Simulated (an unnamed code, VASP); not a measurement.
# LuCuSe2: results and run times by method

The system is a crystal of composition LuCuSe2. A relaxation of cell and atoms at the r²SCAN+rVV10 level (4 atoms, 8×8×8 k mesh) took 2.4 min in the unnamed code, on 2 threads of an Intel Xeon at 2.7 GHz.

Starting cell: 4 atoms, space group R-3m, edges of 6.413 Å, angles of 35.7°, 20.04 Å³ per atom. Relaxation of cell and atoms, computed with the unnamed code. Settings: plane waves to 500 eV with PAW; an 8×8×8 k mesh; no spin polarisation. r²SCAN+rVV10 took 2.4 min on 2 threads of an Intel Xeon at 2.7 GHz. Result: relaxed volume 20.55 Å³/atom, gap 1.22 eV.

Another cell: 4 atoms, space group R-3m, edges of 6.846 Å, angles of 33.6°, 21.83 Å³ per atom. Single point with forces and stress, run with VASP 6.6.1. Settings: plane waves to 520 eV with PAW (Cu, Lu, Se); a 6×6×6 k mesh; no spin polarisation; PBE. Result: gap 0.90 eV, pressure 0.0 GPa, largest force 0.619 eV/Å.

The forces show that the atoms are well away from equilibrium.

The r²SCAN+rVV10 run was launched with `dft run input.yaml --threads 2 --pin off --max-ram 2211MiB --backend cpu --events-out ev --progress --plain --runs-dir out`.

Times are wall-clock times, each measured once on a shared host, where other jobs can slow it. The times of the unnamed code are those of a development build of December 2026. Gaps are read on the k mesh, which can miss the band edges. The results hold for the settings shown, and need not be converged.
